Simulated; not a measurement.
# How long does r²SCAN take for AlSi3HCl?

AlSi3HCl (SMILES [Cl][Al]1[Si][Si][Si]1.[H]) has 6 atoms, and is taken here as neutral and with spin multiplicity 2. A run at the r²SCAN-D4/def2-SVP level (95 basis functions) took 6.0 s, on 2 threads of an Arm Neoverse V2. Every run below took under ten seconds.

Neighbour distances: Al–Cl 2.04 Å, Si–Si 2.29 Å, Al–Si 2.44 Å. No bond of normal length joins AlSi3Cl and H, which come within 2.04 Å. Single points, computed with an electronic-structure code. Settings: unrestricted. Each run used 2 threads of an Arm Neoverse V2.

| Method | Basis | Energy (hartree) | Wall time | Notes |
| --- | --- | --- | --- | --- |
| r²SCAN-D4 | def2-SVP (95 functions) | −1571.03967 | 6.0 s | no search from other starts |
| HF | STO-3G (46 functions) | −1550.81185 | 2.0 s |  |

No cost ratio is given, since the runs differ in settings. ⟨S²⟩ of the unrestricted determinant reaches 1.00, against 0.75 for a pure spin state.

The r²SCAN-D4/def2-SVP run was launched with `dft run input.yaml --threads 2 --pin off --max-ram 4350MiB --events-out events.jsonl --progress --plain --runs-dir runs`.

Each time is the wall time of a single run on a host shared with other jobs, which makes it rough. The program was a development build of December 2026, and later builds may differ in speed. Unless noted, its times include a search for a lower state from other starts. Results belong to these settings; their convergence is not shown here.
